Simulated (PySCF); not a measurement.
# How long does PBE0 take for C4H9N2Si2?

C4H9N2Si2 (SMILES [SiH3]N([SiH3])c1cc[n-]c1) has 17 atoms, and is taken here with a charge of −1 and with spin multiplicity 1. An NMR calculation at the PBE0/pcSseg-1 level (195 basis functions) took 48 s in PySCF, on 1 thread of an Intel Xeon Platinum 8175M (Skylake).

Neighbour distances include: Si–N 1.71 Å, C–N 1.35 to 1.45 Å, C–C 1.38 to 1.40 Å, Si–H 1.47 to 1.48 Å. NMR calculations, run with PySCF 2.14.0 (with in-house routines). Settings: pcSseg-1 (195 functions); density fitting. Hardware for each run: 1 thread of an Intel Xeon Platinum 8175M (Skylake).
- PBE (also field gradients and a triplet excitation): 69 s; mean C shielding 65.2 ppm, mean H shielding 26.16 ppm, HOMO–LUMO gap 2.90 eV
- revPBE (continuum solvent, chloroform): 33 s; mean C shielding 66.0 ppm, mean H shielding 26.34 ppm, HOMO–LUMO gap 3.67 eV
- PBE0 (also field gradients and a triplet excitation): 48 s; mean C shielding 67.7 ppm, mean H shielding 26.39 ppm, HOMO–LUMO gap 4.68 eV

No ratio to PBE is drawn for PBE0, since the runs differ in settings.

Times are wall-clock times, each measured once on a host shared with other jobs, which makes it rough. The results hold for the settings shown, and need not be converged.
